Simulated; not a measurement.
# C2H5F2Si: results and run times by method

C2H5F2Si (SMILES [CH2+]C[SiH](F)F) has 10 atoms, and is taken here with a charge of +1 and with spin multiplicity 1. A run at the CCSD(T)/def2-SVP level (99 basis functions) took 7.2 s, on 2 threads of an Arm Neoverse V1. Every run below took under ten seconds.

Neighbour distances include: Si–F 1.59 Å, Si–C 2.08 Å, C–C 1.37 Å, Si–H 1.46 Å. Single points, computed with an electronic-structure code. Each run used 2 threads of an Arm Neoverse V1.
- PBE0 (def2-TZVPD, 242 functions; also forces): 8.1 s; energy −567.91874 hartree, HOMO–LUMO gap 6.80 eV
- MP2 (def2-TZVPP, 236 functions; 9 frozen orbitals): 4.8 s; energy −567.35314 hartree, correlation energy −0.92836 hartree
- CCSD(T) (def2-SVP, 99 functions; 9 frozen orbitals): 7.2 s; energy −566.73980 hartree, correlation energy −0.78122 hartree

No ratio to PBE0/def2-TZVPD is drawn for MP2/def2-TZVPP or CCSD(T)/def2-SVP, since the runs differ in settings.

Another geometry was used too. Neighbour distances include: Si–F 1.57 Å, Si–C 2.14 Å, C–C 1.36 Å, Si–H 1.43 Å. Single point, run with an electronic-structure code. Settings: def2-SVP (99 functions); no search from other starts. r²SCAN-D4 took 2.0 s on 2 threads of an Arm Neoverse V1. Result: energy −567.71057 hartree.

The CCSD(T)/def2-SVP run was launched with `dft run input.yaml --threads 2 --pin off --max-ram 4350MiB --events-out events.jsonl --progress --plain --runs-dir runs`.

Times are wall-clock times, each measured once on a shared host, where other jobs can slow it. The program was a development build of December 2026, and later builds may differ in speed. Unless noted, its times include a search for a lower state from other starts. Results belong to these settings; their convergence is not shown here.
